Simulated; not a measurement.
Al3Cl: results and run times by method

Al3Cl has 4 atoms, and is taken here with a charge of −1 and with spin multiplicity 2. A run at the CCSD(T)/def2-TZVPD level (175 basis functions) took 40 s, on 4 threads of an Arm Neoverse V2, building on an earlier run. Every run below took under a minute.

Neighbour distances: Al–Cl 2.12 Å, Al–Al 2.42 to 2.56 Å. Single points, run with an electronic-structure code. Settings: def2-TZVPD (175 functions); unrestricted; no search from other starts; started from an earlier run. Hardware for each run: 4 threads of an Arm Neoverse V2.

Method     Energy (hartree)  Correlation energy (hartree)  Wall time  Notes
PBE-D4     −1187.03012       –                             2.8 s
r²SCAN-D4  −1187.49993       –                             14 s
PBE0-D4    −1187.12341       –                             8.5 s
CCSD(T)    −1185.80024       −0.46461                      40 s       20 frozen orbitals

No ratio to PBE-D4 is drawn for r²SCAN-D4, PBE0-D4 or CCSD(T), because of different settings or a start from an earlier run. The highest filled level lies above zero in at least one run, where the extra charge is then held only by the finite basis. ⟨S²⟩ of the unrestricted determinant reaches 1.60, against 0.75 for a pure spin state. The T1 diagnostic reaches 0.099, so coupled cluster is less dependable here than usual.

The CCSD(T) run was launched with:
    dft run in.yaml --threads 4 --pin off --events-out ev --progress --plain --max-ram 3916MiB

Each time is the wall time of a single run on a shared host, where other jobs can slow it. The times of the program are those of a development build of December 2026. Results belong to these settings; their convergence is not shown here.
